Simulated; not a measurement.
# What r²SCAN and CCSD(T) cost for Si2NH6SBr

Si2NH6SBr (SMILES [SiH3]N[SiH](S)Br) has 11 atoms, and is taken here as neutral and with spin multiplicity 1. A run at the CCSD(T)/def2-SVP level (130 basis functions) needed 13 s, on 2 threads of an Intel Xeon 6975P-C (Granite Rapids). Every run below took under a minute.

Neighbour distances include: Si–Br 2.24 Å, Si–S 2.14 Å, Si–N 1.72 to 1.75 Å, S–H 1.35 Å. Single points, computed with an electronic-structure code. Hardware for each run: 2 threads of an Intel Xeon 6975P-C (Granite Rapids).

| Method | Basis | Energy (hartree) | Correlation energy (hartree) | Wall time | Notes |
| --- | --- | --- | --- | --- | --- |
| MP2 | def2-TZVPP (289 functions) | −3606.86924 | −0.90961 | 7.5 s | 25 frozen orbitals |
| CCSD(T) | def2-SVP (130 functions) | −3606.02515 | −0.80055 | 13 s | 25 frozen orbitals |

No ratio is drawn from the two times, since the runs differ in settings.

Another geometry was used too. Neighbour distances include: Si–Br 2.21 Å, Si–S 2.14 Å, Si–N 1.71 to 1.75 Å, S–H 1.32 Å. Single point, computed with an electronic-structure code. Settings: def2-SVP (130 functions); no search from other starts. r²SCAN-D4 took 1.4 s on 2 threads of an Intel Xeon 6975P-C (Granite Rapids). Result: energy −3609.03620 hartree, HOMO–LUMO gap 6.38 eV.

The CCSD(T)/def2-SVP run was launched with `dft run input.yaml --threads 2 --pin off --max-ram 5220MiB --events-out events.jsonl --progress --plain --runs-dir runs`.

Each time is the wall time of a single run on a shared host, where other jobs can slow it. The program was a development build of December 2026, and later builds may differ in speed. Unless noted, its times include a search for a lower state from other starts. Results belong to these settings; their convergence is not shown here.
